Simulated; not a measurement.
# CH2AlClSi at 6 levels of theory: results, times and hardware

CH2AlClSi has 6 atoms, and is taken here as neutral and with spin multiplicity 1. A run at the CCSD(T)/def2-TZVPP level (185 basis functions) took 32 s, on 2 threads of an Intel Xeon Platinum 8375C (Ice Lake).

Neighbour distances: Si–Cl 2.02 Å, Si–C 1.65 Å, Al–C 1.93 Å, H–H 0.75 Å. No bond of normal length joins CAlClSi and H2, which come within 3.59 Å. Single points, computed with an electronic-structure code. Settings: def2-TZVPP (185 functions). Each run used 2 threads of an Intel Xeon Platinum 8375C (Ice Lake).

| Method | Energy (hartree) | Correlation energy (hartree) | HOMO–LUMO gap (eV) | Wall time | Notes |
| --- | --- | --- | --- | --- | --- |
| PBE-D4 | −1030.83536 | – | – | 1.5 s |  |
| r²SCAN-D4 | −1031.23610 | – | – | 3.1 s |  |
| B3LYP-D4 | −1031.41250 | – | – | 2.4 s |  |
| PBE0-D4 | −1030.90691 | – | 3.15 | 2.4 s |  |
| ωB97M-V | −1031.26502 | – | – | 8.0 s |  |
| CCSD(T) | −1029.88996 | −0.62086 | – | 32 s | 16 frozen orbitals |

At the same numerical settings on the same kind of machine, r²SCAN-D4 took about 2.1 times as long as PBE-D4, ωB97M-V about 5.3 times and CCSD(T) about 21 times.

The CCSD(T) run was launched with `dft run in.yaml --threads 2 --pin off --events-out ev --progress --plain --max-ram 4352MiB`.

Each time is the wall time of a single run on a shared host, where other jobs can slow it. The program was a development build of December 2026, and later builds may differ in speed. Unless noted, its times include a search for a lower state from other starts. Results belong to these settings; their convergence is not shown here.
